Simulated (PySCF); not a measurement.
Timings for C2HNa: RPA@PBE and G₀W₀@PBE0

The system is C2HNa in a periodic box. A run at the G₀W₀@PBE0 level (4 atoms, 1×1×1 k mesh) needed 19 s in PySCF, on 2 threads of an Intel Xeon at 2.7 GHz, building on an earlier run. Every run below took under a minute.

Cell: 4 atoms, edges of 10.000, 14.000 and 10.000 Å, angles of 90°. Single points, run with PySCF 2.14.0. Settings: Gaussian basis pob-tzvp-rev2 (all-electron); a 1×1×1 k mesh; no spin polarisation; integrals read from an earlier run. Hardware for each run: 2 threads of an Intel Xeon at 2.7 GHz.

Method     Gap (eV)  Correlation energy (eV/atom)  Wall time  Notes
RPA@PBE    –         −3.725                        16 s       3 frozen bands; time includes a second solve with a finite-size correction
G₀W₀@PBE0  9.70      –                             19 s       3 frozen bands

No ratio is drawn from the two times, because of a start from an earlier run. The 9.70 eV of G₀W₀@PBE0 is a quasiparticle gap; its starting point has 5.59 eV.

The G₀W₀@PBE0 run was launched with:
    OMP_NUM_THREADS=2 python -u run.py > log

Each time is the wall time of a single run on a host shared with other jobs, which makes it rough. Gaps lie between the cell's highest filled and lowest empty level on the k mesh. Results belong to these settings; their convergence is not shown here.
